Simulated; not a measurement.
How long does MP2 take for Ga2N?

Ga2N has 3 atoms, and is taken here with a charge of −1 and with spin multiplicity 3, which need not be its ground state. A run at the MP2/def2-QZVPPD level (234 basis functions) took 3.6 min, on 4 threads of an Arm Neoverse V2. Every run below took under five minutes.

Neighbour distances: Ga–N 1.77 Å. Single points, run with an electronic-structure code. Settings: unrestricted. Each run used 4 threads of an Arm Neoverse V2.

Method     Basis                        Energy (hartree)  Correlation energy (hartree)  Wall time  Notes
PBE-D4     def2-TZVPPD                  −3903.82483       –                             18 s
r²SCAN-D4  def2-TZVPPD                  −3904.40492       –                             43 s
B3LYP-D4   def2-TZVPPD                  −3904.56066       –                             19 s
PBE0-D4    def2-TZVPPD                  −3903.87947       –                             12 s
ωB97M-V    def2-TZVPPD                  −3904.21429       –                             51 s
B2PLYP     def2-TZVPPD                  −3903.68352       –                             20 s       19 frozen orbitals
MP2        def2-QZVPPD (234 functions)  −3902.07827       −1.08017                      3.6 min    19 frozen orbitals
CCSD(T)    def2-TZVPPD                  −3901.56286       −0.65027                      61 s       19 frozen orbitals

No ratio to PBE-D4/def2-TZVPPD is drawn for the higher levels, because of different settings or searches for a lower state.

The MP2/def2-QZVPPD run was launched with:
    dft run input.yaml --threads 4 --pin off --max-ram 10240MiB --backend cpu --events-out ev --progress --plain --runs-dir out

Each time is the wall time of a single run on a shared host, where other jobs can slow it. The times of the program are those of a development build of December 2026. Unless noted, its times include a search for a lower state from other starts. Results belong to these settings; their convergence is not shown here.
